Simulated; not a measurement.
# What PBE and RPA@PBE cost for Sb3

Sb3 has 3 atoms, and is taken here with a charge of −1 and with spin multiplicity 5, which need not be its ground state. A run at the RPA@PBE/def2-TZVPD level (168 basis functions) finished in 3.8 s, on 4 threads of an Intel Xeon 6975P-C (Granite Rapids), building on an earlier run. Every run below took under ten seconds.

Neighbour distances: Sb–Sb 2.77 Å. Single points, computed with an electronic-structure code. Settings: def2-TZVPD (168 functions); unrestricted; no search from other starts; core potential; started from an earlier run. Each run used 4 threads of an Intel Xeon 6975P-C (Granite Rapids).

| Method | Energy (hartree) | Correlation energy (hartree) | Wall time | Notes |
| --- | --- | --- | --- | --- |
| LDA | −719.75442 | – | 0.75 s |  |
| PBE-D4 | −720.84245 | – | 1.4 s |  |
| B97M-V | −720.81954 | – | 4.4 s |  |
| r²SCAN-D4 | −721.13260 | – | 2.7 s |  |
| HSE06-D4 | −720.86825 | – | 2.3 s |  |
| PBE0-D4 | −720.87177 | – | 2.4 s |  |
| ωB97M-V | −720.72539 | – | 7.0 s |  |
| MP2 | −718.85919 | −0.96831 | 2.5 s | 12 frozen orbitals |
| RPA@PBE | −719.15617 | −1.31861 | 3.8 s | 12 frozen orbitals |

No ratio to PBE-D4 is drawn for the higher levels, because of a start from an earlier run. The highest filled level lies above zero in at least one run, where the extra charge is then held only by the finite basis.

The RPA@PBE run was launched with `dft run in.yaml --threads 4 --pin off --events-out ev --progress --plain --max-ram 3916MiB`.

Each time is the wall time of a single run on a shared host, where other jobs can slow it. The program was a development build of December 2026, and later builds may differ in speed. The results hold for the settings shown, and need not be converged.
